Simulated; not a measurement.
# C8H6O: results and run times by method

C8H6O (SMILES c1ccc2occc2c1) has 15 atoms, and is taken here as neutral and with spin multiplicity 1. A run at the CCSD(T)/def2-TZVPP level (363 basis functions) finished in 20 s, on one NVIDIA H100 GPU and 2 threads of an AMD EPYC 7R13 (Zen 3). Every run below took under a minute.

Neighbour distances: C–O 1.36 Å, C–C 1.35 to 1.44 Å, C–H 1.08 Å. Single points, computed with an electronic-structure code. Each run used one NVIDIA H100 GPU and 2 threads of an AMD EPYC 7R13 (Zen 3).

| Method | Basis | Energy (hartree) | Correlation energy (hartree) | HOMO–LUMO gap (eV) | Dipole (D) | Wall time | Notes |
| --- | --- | --- | --- | --- | --- | --- | --- |
| BLYP-D4 | def2-TZVPP (363 functions) | −383.71670 | – | 4.03 | – | 5.5 s |  |
| revPBE-D4 | def2-TZVPP (363 functions) | −383.76611 | – | 4.07 | – | 9.0 s |  |
| B97M-V | def2-TZVPP (363 functions) | −383.81955 | – | 4.39 | – | 6.0 s |  |
| r²SCAN-D4 | def2-TZVPP (363 functions) | −383.61018 | – | 4.35 | 0.68 | 7.0 s | also forces |
| HSE06-D4 | def2-TZVPP (363 functions) | −383.36425 | – | 5.08 | – | 6.5 s |  |
| LC-ωPBE | def2-TZVPP (363 functions) | −383.53881 | – | 10.27 | – | 4.0 s |  |
| PBE0-D4 | def2-TZVPP (363 functions) | −383.38556 | – | 5.84 | – | 3.9 s |  |
| PBE-QIDH | def2-TZVPP (363 functions) | −383.30516 | – | – | – | 7.0 s | 9 frozen orbitals |
| MP2 | def2-QZVPP (693 functions) | −383.01783 | −1.57402 | – | – | 8.0 s | 9 frozen orbitals |
| RPA@PBE | def2-TZVPP (363 functions) | −383.64230 | −2.29543 | – | – | 6.5 s | 9 frozen orbitals |
| CCSD(T) | def2-TZVPP (363 functions) | −383.00243 | −1.57446 | – | – | 20 s | 9 frozen orbitals |

No ratio to BLYP-D4/def2-TZVPP is drawn for the higher levels, because of different settings or a GPU on a shared host.

The CCSD(T)/def2-TZVPP run was launched with `dft run in.yaml --threads 2 --pin off --events-out ev --progress --plain --max-ram 32768MiB --backend cuda --devices 0, --max-vram 18GiB`.

Times are wall-clock times, each measured once on a host shared with other jobs, which makes it rough. Other jobs may have used the GPU too. The program was a development build of December 2026, and later builds may differ in speed. Unless noted, its times include a search for a lower state from other starts. Results belong to these settings; their convergence is not shown here.
